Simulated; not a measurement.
# What B97 and ωB97M-V cost for C2H5Cl2GaO

C2H5Cl2GaO has 11 atoms, and is taken here with a charge of −1 and with spin multiplicity 2. A run at the ωB97M-V/cc-pVTZ-DK level (271 basis functions) took 65 s, on 4 threads of an Intel Xeon Platinum 8488C (Sapphire Rapids).

Neighbour distances include: Ga–Cl 2.11 to 2.13 Å, Ga–O 1.76 Å, C–O 1.42 Å, C–C 1.51 Å. Single points with forces, computed with an electronic-structure code. Settings: unrestricted. Each one ran with 4 threads of an Intel Xeon Platinum 8488C (Sapphire Rapids).
- B97 (x2c-TZVPPall, 295 functions): 32 s; energy −3021.57456 hartree
- ωB97M-V (cc-pVTZ-DK, 271 functions): 65 s; energy −3021.57569 hartree

No cost ratio is given, since the runs differ in settings.

The ωB97M-V/cc-pVTZ-DK run was launched with `dft run in.yaml --threads 4 --pin off --events-out ev --progress --plain --max-ram 11315MiB`.

Times are wall-clock times, each measured once on a host shared with other jobs, which makes it rough. The program was a development build of December 2026, and later builds may differ in speed. Unless noted, its times include a search for a lower state from other starts. Results belong to these settings; their convergence is not shown here.
